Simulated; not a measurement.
# Timings for CuBN2H: HF and r²SCAN

CuBN2H has 5 atoms, and is taken here as neutral and with spin multiplicity 2. A run at the r²SCAN-D4/def2-SVP level (78 basis functions) took 9.0 s, on 1 thread of an Arm Neoverse V1.

Neighbour distances: Cu–N 1.75 Å, N–N 1.21 Å, B–N 1.29 Å, Cu–H 1.50 Å. Single points, computed with an electronic-structure code. Settings: unrestricted. Each one ran with 1 thread of an Arm Neoverse V1.

| Method | Basis | Energy (hartree) | Wall time | Notes |
| --- | --- | --- | --- | --- |
| r²SCAN-D4 | def2-SVP (78 functions) | −1774.88223 | 9.0 s | no search from other starts |
| HF | STO-3G (34 functions) | −1752.81794 | 9.6 s |  |

No cost ratio is given, since the runs differ in settings. ⟨S²⟩ of the unrestricted determinant reaches 3.22, against 0.75 for a pure spin state.

The r²SCAN-D4/def2-SVP run was launched with `dft run input.yaml --threads 1 --pin off --max-ram 2610MiB --events-out events.jsonl --progress --plain --runs-dir runs`.

Each time is the wall time of a single run on a shared host, where other jobs can slow it. The times of the program are those of a development build of December 2026. Unless noted, its times include a search for a lower state from other starts. Results belong to these settings; their convergence is not shown here.
